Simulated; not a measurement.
# What PBE and PBE0 cost for Hg3O3

Hg3O3 has 6 atoms, and is taken here as neutral and with spin multiplicity 3, which need not be its ground state. A run at the PBE0-D4/def2-TZVP level (222 basis functions) took 19 s, on 4 threads of an Intel Xeon Platinum 8581C (Emerald Rapids). Every run below took under a minute.

Neighbour distances: Hg–Hg 2.97 to 3.13 Å, Hg–O 2.11 to 2.18 Å, O–O 1.27 Å. No bond of normal length joins Hg3O and O2, which come within 2.50 Å. Single points, run with an electronic-structure code. Settings: def2-TZVP (222 functions); unrestricted; no search from other starts; core potential. Each run used 4 threads of an Intel Xeon Platinum 8581C (Emerald Rapids).

| Method | Energy (hartree) | Wall time | Notes |
| --- | --- | --- | --- |
| PBE-D4 | −685.98580 | 3.4 s | started from an earlier run |
| r²SCAN-D4 | −686.17500 | 18 s | started from an earlier run |
| PBE0-D4 | −685.81105 | 19 s |  |

No ratio to PBE-D4 is drawn for r²SCAN-D4 or PBE0-D4, because of different settings or a start from an earlier run.

The PBE0-D4 run was launched with `dft run in.yaml --threads 4 --pin off --events-out ev --progress --plain --max-ram 4787MiB`.

Each time is the wall time of a single run on a shared host, where other jobs can slow it. The program was a development build of December 2026, and later builds may differ in speed. Results belong to these settings; their convergence is not shown here.
